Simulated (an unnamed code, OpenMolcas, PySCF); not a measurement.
# LiF at 14 levels of theory: results, times and hardware

LiF has 2 atoms, and is taken here with a charge of +1 and with spin multiplicity 2.

Neighbour distances: Li–F 1.56 Å. Single points, computed with PySCF 2.14.0. Settings: STO-3G (10 functions); unrestricted. Hardware for each run: 1 thread of an Intel Xeon Platinum 8259CL (Cascade Lake).

| Method | Energy (hartree) | Correlation energy (hartree) | Wall time | Notes |
| --- | --- | --- | --- | --- |
| PBE | −105.37985 | – | 3.6 s |  |
| r²SCAN | −105.47974 | – | 8.4 s |  |
| B3LYP | −105.50632 | – | 3.0 s |  |
| M06-2X | −105.51623 | – | 6.6 s |  |
| PBE0 | −105.41422 | – | 3.0 s |  |
| B2PLYP | −105.40437 | – | 2.5 s | 1 frozen orbital |
| MP2 | −105.16665 | −0.00457 | 0.99 s | 1 frozen orbital |
| CISD | −105.16749 | −0.00541 | 1.0 s | 1 frozen orbital |
| CCSD(T) | −105.16769 | −0.00561 | 0.99 s | 1 frozen orbital |
| CCSDT | −105.16768 | −0.00560 | 1.8 s | 1 frozen orbital |

At the same numerical settings on the same kind of machine, r²SCAN took about 2.3 times as long as PBE, and PBE0 about 0.83 times. A ratio under one can come from fewer iterations or a quieter host. No ratio to PBE is drawn for some of the others, because of a very short run.

The geometry is the same as above. Single points, computed with OpenMolcas 26.06. Settings: STO-3G (10 functions). Each one ran with 1 thread of an Arm Neoverse V1.

| Method | Energy (hartree) | Notes |
| --- | --- | --- |
| PBE | −105.37985 | unrestricted |
| r²SCAN | −105.47974 | unrestricted |
| HF | −105.16208 | unrestricted |
| B3LYP | −105.50632 | unrestricted |
| CCSD(T) | −105.16769 | 1 frozen orbital; restricted open-shell |

Neighbour distances: Li–F 1.56 Å. Single points, computed with the unnamed code. Settings: def2-TZVPP (50 functions); unrestricted. Each run used 2 threads of an AMD EPYC 7R13 (Zen 3).

| Method | Energy (hartree) | Correlation energy (hartree) | Notes |
| --- | --- | --- | --- |
| PBE-D4 | −106.91595 | – |  |
| r²SCAN-D4 | −106.99676 | – |  |
| B3LYP-D4 | −107.04724 | – |  |
| B2PLYP | −106.98663 | – | 1 frozen orbital |
| CCSD(T) | −106.88423 | −0.24747 | 1 frozen orbital |

No ratio to PBE-D4 is drawn for the higher levels, because of different settings or searches for a lower state.

The CCSD(T)/def2-TZVPP run was launched with `dft run in.yaml --threads 2 --pin off --events-out ev --progress --plain --max-ram 32768MiB --backend cpu`.

Times are wall-clock times, each measured once on a shared host, where other jobs can slow it. The results hold for the settings shown, and need not be converged.
